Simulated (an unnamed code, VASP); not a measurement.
# Ba5HfO2: PBE and r²SCAN

The system is a crystal of composition Ba5HfO2. A run at the r²SCAN level (8 atoms, 8×8×2 k mesh) finished in 57 s in the unnamed code, on 1 thread of an Intel Xeon 6975P-C (Granite Rapids).

Starting cell: 8 atoms, space group P4mm, edges of 3.900, 3.900 and 16.000 Å, angles of 90°, 30.42 Å³ per atom. Relaxation of cell and atoms, run with VASP 6.6.1. Settings: plane waves to 600 eV with PAW (Ba_sv, Hf_pv, O); a 4×4×1 k mesh; no spin polarisation; PBE. Result: relaxed volume 33.34 Å³/atom, no gap.

Another cell: 8 atoms, space group P4mm, edges of 3.783, 3.783 and 19.228 Å, angles of 90°, 34.40 Å³ per atom. Single point with forces and stress, run with the unnamed code. Settings: plane waves to 500 eV with PAW; an 8×8×2 k mesh; no spin polarisation. r²SCAN took 57 s on 1 thread of an Intel Xeon 6975P-C (Granite Rapids). Result: no gap, pressure −0.3 GPa, largest force 0.101 eV/Å.

The r²SCAN run was launched with `dft run input.yaml --threads 1 --pin off --max-ram 2560MiB --backend cpu --events-out ev --progress --plain --runs-dir out`.

Each time is the wall time of a single run on a shared host, where other jobs can slow it. The times of the unnamed code are those of a development build of December 2026. Results belong to these settings; their convergence is not shown here.
